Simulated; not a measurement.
# How long does MP2 take for Ge3Se?

Ge3Se has 4 atoms, and is taken here as neutral and with spin multiplicity 3, which need not be its ground state. A run at the MP2/def2-TZVP level (192 basis functions) needed 14 s, on 4 threads of an Arm Neoverse V1, building on an earlier run.

Neighbour distances: Ge–Se 2.55 Å, Ge–Ge 2.65 Å. Single points, run with an electronic-structure code. Settings: unrestricted; no search from other starts. Each run used 4 threads of an Arm Neoverse V1.

| Method | Basis | Energy (hartree) | Correlation energy (hartree) | Wall time | Notes |
| --- | --- | --- | --- | --- | --- |
| PBE-D4 | def2-TZVP (192 functions) | −8631.34815 | – | 4.8 s | started from an earlier run |
| r²SCAN-D4 | def2-TZVP (192 functions) | −8632.58879 | – | 13 s | started from an earlier run |
| HF | STO-3G (72 functions) | −8528.78184 | – | 3.0 s |  |
| PBE0-D4 | def2-TZVP (192 functions) | −8631.56525 | – | 11 s | started from an earlier run |
| r²SCANh-D4 | def2-TZVP (192 functions) | −8632.55982 | – | 17 s | started from an earlier run |
| ωB97X-V | def2-TZVP (192 functions) | −8631.79664 | – | 30 s | started from an earlier run |
| MP2 | def2-TZVP (192 functions) | −8626.93755 | −0.95205 | 14 s | 36 frozen orbitals; started from an earlier run |

No ratio to PBE-D4/def2-TZVP is drawn for the higher levels, because of a start from an earlier run.

The MP2/def2-TZVP run was launched with `dft run in.yaml --threads 4 --pin off --events-out ev --progress --plain --max-ram 4787MiB`.

Times are wall-clock times, each measured once on a shared host, where other jobs can slow it. The times of the program are those of a development build of December 2026. Results belong to these settings; their convergence is not shown here.
